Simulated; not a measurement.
# What PBE and RPA@PBE cost for C2H8CuF2N2

C2H8CuF2N2 has 15 atoms, and is taken here as neutral and with spin multiplicity 2. A run at the RPA@PBE/def2-TZVP level (279 basis functions) needed 24 s, on 4 threads of an Arm Neoverse V1, building on an earlier run. Every run below took under a minute.

Neighbour distances include: Cu–F 1.82 Å, Cu–N 2.08 Å, C–N 1.46 Å, C–C 1.53 Å. Single points, computed with an electronic-structure code. Settings: unrestricted; no search from other starts. Each one ran with 4 threads of an Arm Neoverse V1.

| Method | Basis | Energy (hartree) | Correlation energy (hartree) | Dipole (D) | Wall time | Notes |
| --- | --- | --- | --- | --- | --- | --- |
| PBE-D4 | def2-TZVP (279 functions) | −2030.30139 | – | 10.11 | 11 s | started from an earlier run; also forces |
| B97M-V | def2-TZVP (279 functions) | −2030.53535 | – | – | 41 s | started from an earlier run |
| r²SCAN-D4 | def2-TZVP (279 functions) | −2030.77238 | – | – | 22 s | started from an earlier run |
| HF | STO-3G (56 functions) | −2003.44558 | – | – | 1.5 s |  |
| PBE0-D4 | def2-TZVP (279 functions) | −2030.31430 | – | – | 25 s | started from an earlier run |
| r²SCAN0-D4 | def2-TZVP (279 functions) | −2030.67028 | – | – | 35 s | started from an earlier run |
| ωB97M-V | def2-TZVP (279 functions) | −2030.73332 | – | – | 40 s | started from an earlier run |
| MP2 | def2-TZVP (279 functions) | −2028.98653 | −1.62699 | – | 21 s | 15 frozen orbitals; started from an earlier run |
| RPA@PBE | def2-TZVP (279 functions) | −2029.71436 | −2.53399 | – | 24 s | 15 frozen orbitals; started from an earlier run |

No ratio to PBE-D4/def2-TZVP is drawn for the higher levels, since the runs differ in settings. ⟨S²⟩ of the unrestricted determinant reaches 1.79, against 0.75 for a pure spin state.

The RPA@PBE/def2-TZVP run was launched with `dft run in.yaml --threads 4 --pin off --events-out ev --progress --plain --max-ram 4787MiB`.

Each time is the wall time of a single run on a shared host, where other jobs can slow it. The program was a development build of December 2026, and later builds may differ in speed. Results belong to these settings; their convergence is not shown here.
